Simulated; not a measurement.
What r²SCAN and CCSD(T) cost for CH3BrTe

CH3BrTe (SMILES BrC[TeH]) has 6 atoms, and is taken here as neutral and with spin multiplicity 1. A run at the CCSD(T)/def2-TZVP level (147 basis functions) took 2.2 min, on 1 thread of an Intel Xeon at 2.5 GHz (Skylake/Cascade Lake). Every run below took under five minutes.

Neighbour distances: C–Te 2.18 Å, C–Br 1.95 Å, Te–H 1.68 Å, C–H 1.10 Å. Single points, run with an electronic-structure code. Settings: core potential. Each one ran with 1 thread of an Intel Xeon at 2.5 GHz (Skylake/Cascade Lake).

Method   Basis                       Energy (hartree)  Correlation energy (hartree)  HOMO–LUMO gap (eV)  Dipole (D)  Wall time  Notes
PBE0     def2-TZVPD (180 functions)  −2881.75382       –                             4.97                1.45        24 s       also forces
CCSD(T)  def2-TZVP (147 functions)   −2879.96268       −0.93679                      –                   –           2.2 min    14 frozen orbitals

No ratio is drawn from the two times, since the runs differ in settings.

Another geometry was used too. Neighbour distances: C–Te 2.17 Å, C–Br 1.94 Å, Te–H 1.64 Å, C–H 1.08 Å. Single point, computed with an electronic-structure code. Settings: def2-SVP (87 functions); no search from other starts; core potential. r²SCAN-D4 took 2.8 s on 1 thread of an Intel Xeon at 2.5 GHz (Skylake/Cascade Lake). Result: energy −2881.79119 hartree.

The CCSD(T)/def2-TZVP run was launched with:
    dft run input.yaml --threads 1 --pin off --max-ram 2610MiB --events-out events.jsonl --progress --plain --runs-dir runs

Times are wall-clock times, each measured once on a host shared with other jobs, which makes it rough. The program was a development build of December 2026, and later builds may differ in speed. Unless noted, its times include a search for a lower state from other starts. The results hold for the settings shown, and need not be converged.
